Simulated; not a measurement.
C2H4FIn at 11 levels of theory: results, times and hardware

C2H4FIn (SMILES C=[C](F)[InH2]) has 8 atoms, and is taken here as neutral and with spin multiplicity 1. A run at the CCSD(T)/def2-TZVPP level (199 basis functions) needed 2.3 min, on 2 threads of an Arm Neoverse V1.

Neighbour distances include: In–C 2.15 Å, C–F 1.36 Å, C–C 1.33 Å, In–H 1.72 Å. Single points, run with an electronic-structure code. Settings: core potential. Each one ran with 2 threads of an Arm Neoverse V1.

Method     Basis                       Energy (hartree)  Correlation energy (hartree)  HOMO–LUMO gap (eV)  Dipole (D)  Wall time  Notes
LDA        def2-TZVPP (199 functions)  −366.91071        –                             3.67                –           1.6 s
revPBE-D4  def2-TZVPP (199 functions)  −368.61425        –                             3.76                –           2.6 s
B97M-V     def2-TZVPP (199 functions)  −368.57482        –                             3.98                –           12 s
r²SCAN-D4  def2-TZVPP (199 functions)  −368.58484        –                             4.17                1.18        6.5 s      also forces
HSE06-D4   def2-TZVPP (199 functions)  −368.40254        –                             4.87                –           3.7 s
LC-ωPBE    def2-TZVPP (199 functions)  −368.52435        –                             10.26               –           3.2 s
PBE0-D4    def2-TZVPP (199 functions)  −368.41298        –                             5.63                –           3.6 s
PBE-QIDH   def2-TZVPP (199 functions)  −368.17632        –                             –                   –           7.0 s      7 frozen orbitals
MP2        def2-QZVPP (373 functions)  −367.82123        −1.09172                      –                   –           20 s       7 frozen orbitals
RPA@PBE    def2-TZVPP (199 functions)  −367.99321        −1.33102                      –                   –           7.5 s      7 frozen orbitals
CCSD(T)    def2-TZVPP (199 functions)  −367.63168        −0.91140                      –                   –           2.3 min    7 frozen orbitals

With matching settings and hardware, PBE-QIDH/def2-TZVPP took about 4.5 times as long as LDA/def2-TZVPP, RPA@PBE/def2-TZVPP about 4.8 times and CCSD(T)/def2-TZVPP about 88 times. No ratio to LDA/def2-TZVPP is drawn for r²SCAN-D4/def2-TZVPP or MP2/def2-QZVPP, since the runs differ in settings.

The CCSD(T)/def2-TZVPP run was launched with:
    dft run in.yaml --threads 2 --pin off --events-out ev --progress --plain --max-ram 4352MiB

Times are wall-clock times, each measured once on a host shared with other jobs, which makes it rough. The program was a development build of December 2026, and later builds may differ in speed. Unless noted, its times include a search for a lower state from other starts. Results belong to these settings; their convergence is not shown here.
